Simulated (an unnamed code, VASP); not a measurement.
# How long does r²SCAN take for V2CuO6?

The system is a periodic cell of composition V2CuO6. A relaxation at fixed volume at the r²SCAN level (9 atoms, 8×6×4 k mesh) needed 4.2 min in the unnamed code, on 4 threads of an Intel Xeon Platinum 8375C (Ice Lake).

Starting cell: 9 atoms, space group P-1, edges of 3.635, 5.106 and 6.877 Å, angles of 81.5°, 85.4° and 75.9°, 13.59 Å³ per atom. Relaxation at fixed volume, run with the unnamed code. Further output: populations. Settings: plane waves to 500 eV with PAW; an 8×6×4 k mesh; spin-polarised. r²SCAN took 4.2 min on 4 threads of an Intel Xeon Platinum 8375C (Ice Lake). Result: gap 1.46 eV, net moment 1.00 μB.

Another cell: 9 atoms, space group P-1, edges of 3.546, 4.856 and 6.469 Å, angles of 69.3°, 86.9° and 70.7°, 10.89 Å³ per atom. Single point with forces, stress and populations, run with VASP 6.6.1. Settings: plane waves to 600 eV with PAW (Cu, O, V_sv); a 4×3×3 k mesh; spin-polarised; PBE+U (U = 4 eV on Cu). Result: gap 1.23 eV, pressure 4.3 GPa, largest force 0.150 eV/Å, net moment 1.00 μB.

The r²SCAN run was launched with `dft run input.yaml --threads 4 --pin off --max-ram 10240MiB --backend cpu --events-out ev --progress --plain --runs-dir out`.

Times are wall-clock times, each measured once on a host shared with other jobs, which makes it rough. The unnamed code was a development build of December 2026, and later builds may differ in speed. With spin, its times can include a search for a lower state. Gaps are read on the k mesh, which can miss the band edges. Results belong to these settings; their convergence is not shown here.
